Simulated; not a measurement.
# C4H5NO3: results and run times by method

C4H5NO3 (SMILES C=C(OC=O)C(N)=O) has 13 atoms, and is taken here as neutral and with spin multiplicity 1. A run at the CCSD(T)/def2-SVP level (137 basis functions) finished in 34 s, on 4 threads of an Arm Neoverse V1. Every run below took under a minute.

Neighbour distances include: C–O 1.19 to 1.38 Å, C–N 1.35 Å, C–C 1.33 to 1.51 Å, N–H 1.01 Å. Single points, run with an electronic-structure code. Each one ran with 4 threads of an Arm Neoverse V1.

| Method | Basis | Energy (hartree) | Correlation energy (hartree) | Wall time | Notes |
| --- | --- | --- | --- | --- | --- |
| MP2 | def2-TZVPP (318 functions) | −435.11609 | −1.52014 | 8.4 s | 8 frozen orbitals |
| CCSD(T) | def2-SVP (137 functions) | −434.38811 | −1.30165 | 34 s | 8 frozen orbitals |

No cost ratio is given, since the runs differ in settings.

Another geometry was used too. Neighbour distances include: C–O 1.19 to 1.39 Å, C–N 1.35 Å, C–C 1.33 to 1.51 Å, N–H 1.00 to 1.01 Å. Single point, computed with an electronic-structure code. Settings: def2-SVP (137 functions); no search from other starts. r²SCAN-D4 took 1.9 s on 4 threads of an Arm Neoverse V1. Result: energy −435.30218 hartree.

The CCSD(T)/def2-SVP run was launched with `dft run input.yaml --threads 4 --pin off --max-ram 7830MiB --events-out events.jsonl --progress --plain --runs-dir runs`.

Each time is the wall time of a single run on a shared host, where other jobs can slow it. The program was a development build of December 2026, and later builds may differ in speed. Unless noted, its times include a search for a lower state from other starts. The results hold for the settings shown, and need not be converged.
